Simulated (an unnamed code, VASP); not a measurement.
# Ba2Cd: results and run times by method

The system is a crystal of composition Ba2Cd.

Starting cell: 3 atoms, space group I4/mmm, edges of 8.178 Å, angles of 149.7°, 149.7° and 43.4°, 46.23 Å³ per atom. Relaxations of cell and atoms, run with the unnamed code. Settings: a 14×14×14 k mesh; no spin polarisation. Each one ran with 1 thread of an Arm Neoverse V1.
- PBE-D3(BJ) (plane waves to 420 eV with PAW): 5.1 min; relaxed volume 44.52 Å³/atom, no gap
- PBEsol (plane waves to 420 eV with PAW): 4.2 min; relaxed volume 43.65 Å³/atom, no gap
- r²SCAN (plane waves to 500 eV with PAW; also fields on a grid): 9.5 min; relaxed volume 47.38 Å³/atom, no gap

No ratio to PBE-D3(BJ) is drawn for r²SCAN, since the runs differ in settings.

Another cell: 3 atoms, space group I4/mmm, edges of 4.318, 4.318 and 8.267 Å, angles of 74.9°, 74.9° and 90°, 47.75 Å³ per atom. Single point with forces and stress, run with VASP 6.6.1. Settings: plane waves to 400 eV with PAW (Ba_sv, Cd); a 3×3×3 k mesh; no spin polarisation; PBE0 with 1 MPI rank on an Intel Xeon Platinum 8488C (Sapphire Rapids). Result: no gap, pressure −0.8 GPa, largest force 0.060 eV/Å.

Each step of the PBE0 run was launched with `mpirun -np 1 vasp_std > vasp.out`.

Times are wall-clock times, each measured once on a host shared with other jobs, which makes it rough. The unnamed code was a development build of December 2026, and later builds may differ in speed. The 3×3×3 mesh is coarse. Results belong to these settings; their convergence is not shown here.
